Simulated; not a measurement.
# The cost of calculations on Ru36B

The system is a supercell of composition Ru36B. A run at the r²SCAN level (37 atoms, 2×2×2 k mesh) needed 12 s, on one NVIDIA H100 GPU and 2 threads of an AMD EPYC 7R13 (Zen 3). Every run below took under a minute.

Cell: 37 atoms, edges of 8.168, 8.168 and 8.574 Å, angles of 90°, 90° and 120°, 13.39 Å³ per atom. Single points with forces, run with an electronic-structure code. Settings: a 2×2×2 k mesh; no spin polarisation. Each run used one NVIDIA H100 GPU and 2 threads of an AMD EPYC 7R13 (Zen 3).
- LDA (plane waves to 420 eV with PAW (an earlier set)): 11 s; no gap, largest force 0.093 eV/Å
- PBEsol (plane waves to 420 eV with PAW (an earlier set)): 10 s; no gap, largest force 0.073 eV/Å
- r²SCAN (plane waves to 500 eV with PAW (an earlier set)): 12 s; no gap, largest force 0.067 eV/Å

No ratio to LDA is drawn for r²SCAN, since the runs differ in settings.

Each time is the wall time of a single run on a shared host, where other jobs can slow it. Other jobs may have used the GPU too. The times of the program are those of a development build of December 2026. The results hold for the settings shown, and need not be converged.
